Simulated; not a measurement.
# How long does r²SCAN take for B3Si?

The system is a crystal of composition B3Si. A run at the r²SCAN level (8 atoms, 12×12×12 k mesh) finished in 24 s, on 1 thread of an AMD EPYC 9R45 (Zen 5). Every run below took under five minutes.

Cell: 8 atoms, space group R-3, edges of 5.552 Å, angles of 46.3°, 10.21 Å³ per atom. Single points with forces and stress, run with an electronic-structure code. Settings: a 12×12×12 k mesh; no spin polarisation. Each run used 1 thread of an AMD EPYC 9R45 (Zen 5).

| Method | Basis | Gap (eV) | Pressure (GPa) | Largest force (eV/Å) | Wall time | Notes |
| --- | --- | --- | --- | --- | --- | --- |
| PBE | PAW, 420 eV | none | 0.0 | 0.006 | 2.5 min | also bands on a path, DOS, Bader charges, populations and fields on a grid |
| r²SCAN | PAW, 500 eV | none | −1.2 | 0.211 | 24 s |  |

No ratio is drawn from the two times, since the runs differ in settings.

The r²SCAN run was launched with `dft run input.yaml --threads 1 --pin off --max-ram 2560MiB --backend cpu --events-out ev --progress --plain --runs-dir out`.

Times are wall-clock times, each measured once on a shared host, where other jobs can slow it. The times of the program are those of a development build of December 2026. Results belong to these settings; their convergence is not shown here.
